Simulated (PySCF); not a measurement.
How long does CAM-B3LYP take for EuH3O3?

EuH3O3 has 7 atoms, and is taken here as neutral and with spin multiplicity 1. A run at the CAM-B3LYP level (90 basis functions) needed 16 s in PySCF, on 2 threads of an AMD EPYC (Zen 3), building on an earlier run.

Neighbour distances: Eu–O 2.09 Å, O–H 0.96 Å. Single points with forces, computed with PySCF 2.14.0. Settings: Eu lcecp-1-SVP with ECP52, O def2-SVP, H def2-SVP (90 functions); density fitting; 6 f electrons in the core, outside the multiplicity; started from an earlier run. Each run used 2 threads of an AMD EPYC (Zen 3).

Method     Energy (hartree)  HOMO–LUMO gap (eV)  Dipole (D)  Wall time
BLYP       −262.73260        3.70                0.33        14 s
revPBE     −262.76105        3.91                0.33        11 s
M06-L      −262.76813        5.23                0.38        18 s
CAM-B3LYP  −262.69102        8.36                0.37        16 s

No ratio to BLYP is drawn for M06-L or CAM-B3LYP, because of a start from an earlier run.

The CAM-B3LYP run was launched with:
    OMP_NUM_THREADS=2 python run.py

Each time is the wall time of a single run on a host shared with other jobs, which makes it rough. The results hold for the settings shown, and need not be converged.
